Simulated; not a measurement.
# Timings for AuZn: PBE and r²SCAN

The system is a crystal of composition AuZn. A relaxation of cell and atoms at the r²SCAN level (2 atoms, 20×20×14 k mesh) finished in 8.5 min, on 1 thread of an Arm Neoverse V2. Every run below took under ten minutes.

Starting cell: 2 atoms, space group P4/mmm, edges of 2.901, 2.901 and 3.803 Å, angles of 90°, 16.01 Å³ per atom. Relaxations of cell and atoms, run with an electronic-structure code. Settings: a 20×20×14 k mesh; no spin polarisation. Each run used 1 thread of an Arm Neoverse V2.

| Method | Basis | Relaxed volume (Å³/atom) | Gap (eV) | Wall time |
| --- | --- | --- | --- | --- |
| PBE | PAW, 420 eV | 16.18 | none | 2.7 min |
| r²SCAN | PAW, 500 eV | 15.61 | none | 8.5 min |

No ratio is drawn from the two times, since the runs differ in settings.

The r²SCAN run was launched with `dft run input.yaml --threads 1 --pin off --max-ram 3072MiB --backend cpu --events-out ev --progress --plain --runs-dir out`.

Times are wall-clock times, each measured once on a shared host, where other jobs can slow it. The program was a development build of December 2026, and later builds may differ in speed. Results belong to these settings; their convergence is not shown here.
